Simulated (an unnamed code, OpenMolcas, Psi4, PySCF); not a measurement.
Cu2 at 14 levels of theory: results, times and hardware

Cu2 (SMILES [Cu][Cu]) has 2 atoms, and is taken here as neutral and with spin multiplicity 3, which need not be its ground state. A run at the CCSD(T)/def2-SVPD level (68 basis functions) needed 59 s in the unnamed code, on 1 thread of an Arm Neoverse V2.

Neighbour distances: Cu–Cu 2.22 Å. Single points, computed with the unnamed code. Settings: def2-SVPD (68 functions); unrestricted. Hardware for each run: 1 thread of an Arm Neoverse V2.

Method   Energy (hartree)  Correlation energy (hartree)  Wall time  Notes
PBE      −3279.98629       –                             59 s
revPBE   −3280.27889       –                             72 s
r²SCAN   −3280.45089       –                             3.1 min
HF       −3277.35948       –                             14 s
B3LYP    −3280.57744       –                             17 s
HSE06    −3279.98589       –                             15 s
ωB97M-V  −3280.28608       –                             3.9 min
B2PLYP   −3279.85391       –                             26 s       10 frozen orbitals
MP2      −3278.03902       −0.67954                      24 s       10 frozen orbitals
RPA@PBE  −3278.28390       −1.02540                      91 s       10 frozen orbitals
CCSD(T)  −3278.02714       −0.66766                      59 s       10 frozen orbitals

No ratio to PBE is drawn for the higher levels, because of different settings or searches for a lower state. MP2 gives 102 % of the correlation energy of CCSD(T). The T1 diagnostic reaches 0.058, so coupled cluster is less dependable here than usual.

The geometry is the same as above. Single points, run with Psi4 1.11. Settings: def2-SVPD (68 functions); unrestricted. Each one ran with 1 thread of an Intel Xeon Platinum 8488C (Sapphire Rapids).

Method  Energy (hartree)  Correlation energy (hartree)  Notes
r²SCAN  −3280.45045       –                             also forces
HF      −3277.35196       –                             also forces
B3LYP   −3280.57744       –                             also forces
B2PLYP  −3279.85396       –                             10 frozen orbitals; density fitting for correlation
MP2     −3278.09950       −0.74754                      10 frozen orbitals
MP3     −3277.96908       −0.61712                      10 frozen orbitals
CCSD    −3278.01981       −0.66785                      10 frozen orbitals

MP2 gives 112 % of the correlation energy of CCSD.

The geometry is the same as above. Single points, run with PySCF 2.14.0. Settings: def2-SVPD (68 functions); unrestricted. Each run used 1 thread of an Arm Neoverse V1.

Method   Energy (hartree)  Correlation energy (hartree)  Notes
PBE0     −3279.99115       –
B2PLYP   −3279.85391       –                             10 frozen orbitals
CCSD(T)  −3278.05373       −0.70176                      10 frozen orbitals

The geometry is the same as above. Single points, run with OpenMolcas 26.06. Settings: def2-SVPD (68 functions). Each one ran with 1 thread of an Arm Neoverse V1.

Method   Energy (hartree)  Notes
PBE      −3279.98541       unrestricted
r²SCAN   −3280.44704       unrestricted
HF       −3277.35196       unrestricted
B3LYP    −3280.57744       unrestricted
CCSD(T)  −3278.05379       10 frozen orbitals; restricted open-shell

The CCSD(T) (unnamed code) run was launched with:
    dft run job.yaml --threads 1 --pin off --max-ram 3480MiB --events-out events.jsonl --progress --plain --runs-dir runs

Each time is the wall time of a single run on a shared host, where other jobs can slow it. The times of the unnamed code are those of a development build of December 2026. Unless noted, its times include a search for a lower state from other starts. Results belong to these settings; their convergence is not shown here.
